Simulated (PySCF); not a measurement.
# What WP04 and PBE0 cost for C7H8FN

C7H8FN (SMILES NCc1ccccc1F) has 17 atoms, and is taken here as neutral and with spin multiplicity 1. An NMR calculation at the PBE0/pcSseg-1 level (193 basis functions) finished in 74 s in PySCF, on 1 thread of an Intel Xeon at 2.5 GHz. Every run below took under five minutes.

Neighbour distances include: C–F 1.34 Å, C–N 1.44 Å, C–C 1.39 to 1.52 Å, N–H 1.02 Å. NMR calculations, computed with PySCF 2.14.0 (with in-house routines). Settings: pcSseg-1 (193 functions); density fitting. Each run used 1 thread of an Intel Xeon at 2.5 GHz.
- PBE0 (continuum solvent, tetrahydrofuran): 74 s; mean C shielding 61.6 ppm, mean H shielding 26.31 ppm, HOMO–LUMO gap 6.72 eV
- WP04 (continuum solvent, chloroform): 70 s; mean C shielding 48.8 ppm, mean H shielding 26.77 ppm, HOMO–LUMO gap 5.77 eV
- ωB97X-D (continuum solvent, chloroform): 85 s; mean C shielding 60.8 ppm, mean H shielding 26.45 ppm, HOMO–LUMO gap 10.21 eV

No ratio to PBE0 is drawn for WP04 or ωB97X-D, since the runs differ in settings.

Times are wall-clock times, each measured once on a shared host, where other jobs can slow it. The results hold for the settings shown, and need not be converged.
